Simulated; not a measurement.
# GaH2O: results and run times by method

GaH2O (SMILES [O-][GaH2]) has 4 atoms, and is taken here with a charge of −1 and with spin multiplicity 1. A run at the CCSD(T)/def2-TZVPPD level (128 basis functions) finished in 4.3 s, on 2 threads of an Arm Neoverse V2. Every run below took under ten seconds.

Neighbour distances: Ga–O 1.71 Å, Ga–H 1.62 Å. Single points, computed with an electronic-structure code. Settings: def2-TZVPPD (128 functions). Each run used 2 threads of an Arm Neoverse V2.

| Method | Energy (hartree) | Correlation energy (hartree) | HOMO–LUMO gap (eV) | Wall time | Notes |
| --- | --- | --- | --- | --- | --- |
| PBE-D4 | −2000.96086 | – | – | 0.75 s |  |
| r²SCAN-D4 | −2001.28017 | – | – | 1.6 s |  |
| B3LYP-D4 | −2001.38821 | – | – | 1.1 s |  |
| PBE0-D4 | −2000.98815 | – | 4.76 | 1.0 s |  |
| ωB97M-V | −2001.19232 | – | – | 3.7 s |  |
| CCSD(T) | −1999.81514 | −0.53351 | – | 4.3 s | 10 frozen orbitals |

On like hardware and at like settings, ωB97M-V took about 2.3 times as long as r²SCAN-D4, and CCSD(T) about 2.7 times.

The CCSD(T) run was launched with `dft run in.yaml --threads 2 --pin off --events-out ev --progress --plain --max-ram 4352MiB`.

Each time is the wall time of a single run on a host shared with other jobs, which makes it rough. The program was a development build of December 2026, and later builds may differ in speed. Unless noted, its times include a search for a lower state from other starts. Results belong to these settings; their convergence is not shown here.
